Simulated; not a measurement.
CH7Si2: results and run times by method

CH7Si2 has 10 atoms, and is taken here with a charge of +1 and with spin multiplicity 1. A run at the CCSD(T)/def2-TZVPP level (213 basis functions) needed 69 s, on 2 threads of an Intel Xeon Platinum 8175M (Skylake). Every run below took under five minutes.

Neighbour distances: Si–Si 2.40 Å, Si–H 1.48 to 1.52 Å, C–H 1.09 to 1.12 Å. No bond of normal length joins CH4 and Si2H3, which come within 1.98 Å. Single points, computed with an electronic-structure code. Settings: def2-TZVPP (213 functions). Each one ran with 2 threads of an Intel Xeon Platinum 8175M (Skylake).

Method     Energy (hartree)  Correlation energy (hartree)  HOMO–LUMO gap (eV)  Wall time  Notes
PBE-D4     −620.60212        –                             –                   4.5 s
r²SCAN-D4  −620.87282        –                             –                   7.0 s
B3LYP-D4   −621.02168        –                             –                   6.0 s
PBE0-D4    −620.66431        –                             3.81                6.5 s
ωB97M-V    −620.87783        –                             –                   15 s
CCSD(T)    −619.97049        −0.48128                      –                   69 s       11 frozen orbitals

At the same numerical settings on the same kind of machine, CCSD(T) took about 4.6 times as long as ωB97M-V.

The CCSD(T) run was launched with:
    dft run in.yaml --threads 2 --pin off --events-out ev --progress --plain --max-ram 4352MiB

Times are wall-clock times, each measured once on a host shared with other jobs, which makes it rough. The times of the program are those of a development build of December 2026. Unless noted, its times include a search for a lower state from other starts. Results belong to these settings; their convergence is not shown here.
